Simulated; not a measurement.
# The cost of calculations on C5H5NO3

C5H5NO3 (SMILES COc1ocnc1C=O) has 14 atoms, and is taken here as neutral and with spin multiplicity 1. A run at the CCSD(T)/def2-SVP level (151 basis functions) finished in 3.4 min, on 2 threads of an Intel Xeon at 2.5 GHz (Skylake/Cascade Lake). Every run below took under five minutes.

Neighbour distances: C–O 1.23 to 1.44 Å, C–N 1.29 to 1.40 Å, C–C 1.41 to 1.46 Å, C–H 1.10 to 1.13 Å. Single points, run with an electronic-structure code. Each one ran with 2 threads of an Intel Xeon at 2.5 GHz (Skylake/Cascade Lake).
- MP2 (def2-TZVPP, 349 functions; 9 frozen orbitals): 69 s; energy −473.10309 hartree, correlation energy −1.68047 hartree
- CCSD(T) (def2-SVP, 151 functions; 9 frozen orbitals): 3.4 min; energy −472.31922 hartree, correlation energy −1.44564 hartree

No ratio is drawn from the two times, since the runs differ in settings.

Another geometry was used too. Neighbour distances: C–O 1.21 to 1.42 Å, C–N 1.28 to 1.38 Å, C–C 1.39 to 1.45 Å, C–H 1.07 to 1.10 Å. Single point, run with an electronic-structure code. Settings: def2-SVP (151 functions); no search from other starts. r²SCAN-D4 took 8.4 s on 2 threads of an Intel Xeon at 2.5 GHz (Skylake/Cascade Lake). Result: energy −473.32070 hartree, HOMO–LUMO gap 3.83 eV.

The CCSD(T)/def2-SVP run was launched with `dft run input.yaml --threads 2 --pin off --max-ram 5220MiB --events-out events.jsonl --progress --plain --runs-dir runs`.

Each time is the wall time of a single run on a shared host, where other jobs can slow it. The program was a development build of December 2026, and later builds may differ in speed. Unless noted, its times include a search for a lower state from other starts. The results hold for the settings shown, and need not be converged.
